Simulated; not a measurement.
# C7H5FS at 2 levels of theory: results, times and hardware

C7H5FS (SMILES CC#Cc1csc(F)c1) has 14 atoms, and is taken here as neutral and with spin multiplicity 3, which need not be its ground state. A run at the PBE0/def2-SVPD level (230 basis functions) needed 11 s, on 4 threads of an Arm Neoverse V2. Every run below took under a minute.

Neighbour distances: C–S 1.73 to 1.75 Å, C–F 1.33 Å, C–C 1.23 to 1.45 Å, C–H 1.10 to 1.11 Å. Single point, computed with an electronic-structure code. Settings: def2-SVPD (230 functions); unrestricted. PBE0 took 11 s on 4 threads of an Arm Neoverse V2. Result: energy −766.66287 hartree.

Another geometry was used too. Neighbour distances: C–S 1.72 to 1.73 Å, C–F 1.33 Å, C–C 1.20 to 1.44 Å, C–H 1.07 to 1.09 Å. Single point, run with an electronic-structure code. Settings: def2-SVP (155 functions); unrestricted; no search from other starts. r²SCAN-D4 took 3.6 s on 4 threads of an Arm Neoverse V2. Result: energy −766.96225 hartree.

The PBE0/def2-SVPD run was launched with `dft run input.yaml --threads 4 --pin off --max-ram 7830MiB --events-out events.jsonl --progress --plain --runs-dir runs`.

Each time is the wall time of a single run on a shared host, where other jobs can slow it. The program was a development build of December 2026, and later builds may differ in speed. Unless noted, its times include a search for a lower state from other starts. The results hold for the settings shown, and need not be converged.
